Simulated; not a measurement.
# C2H5NSi: results and run times by method

C2H5NSi has 9 atoms, and is taken here with a charge of −1 and with spin multiplicity 2. A run at the B2PLYP/x2c-TZVPPall level (205 basis functions) finished in 21 s, on 2 threads of an AMD EPYC 7B13 (Zen 3). Every run below took under a minute.

Neighbour distances include: Si–N 1.74 Å, C–N 1.34 Å, C–C 1.20 Å, Si–H 1.48 Å. Single point, run with an electronic-structure code. Settings: x2c-TZVPPall (205 functions); unrestricted. B2PLYP (8 frozen orbitals) took 21 s on 2 threads of an AMD EPYC 7B13 (Zen 3). Result: energy −423.83207 hartree.

Another geometry was used too. Neighbour distances include: Si–N 1.70 Å, C–N 1.29 Å, C–C 0.94 Å, Si–H 1.25 to 1.36 Å. The geometry need not be a minimum. Single point with forces, run with an electronic-structure code. Settings: STO-3G (29 functions); unrestricted. ωB97 took 2.9 s on 2 threads of an AMD EPYC 7B13 (Zen 3). Result: energy −417.59372 hartree.

The B2PLYP/x2c-TZVPPall run was launched with `dft run in.yaml --threads 2 --pin off --events-out ev --progress --plain --max-ram 4352MiB`.

Each time is the wall time of a single run on a shared host, where other jobs can slow it. The program was a development build of December 2026, and later builds may differ in speed. Unless noted, its times include a search for a lower state from other starts. The results hold for the settings shown, and need not be converged.
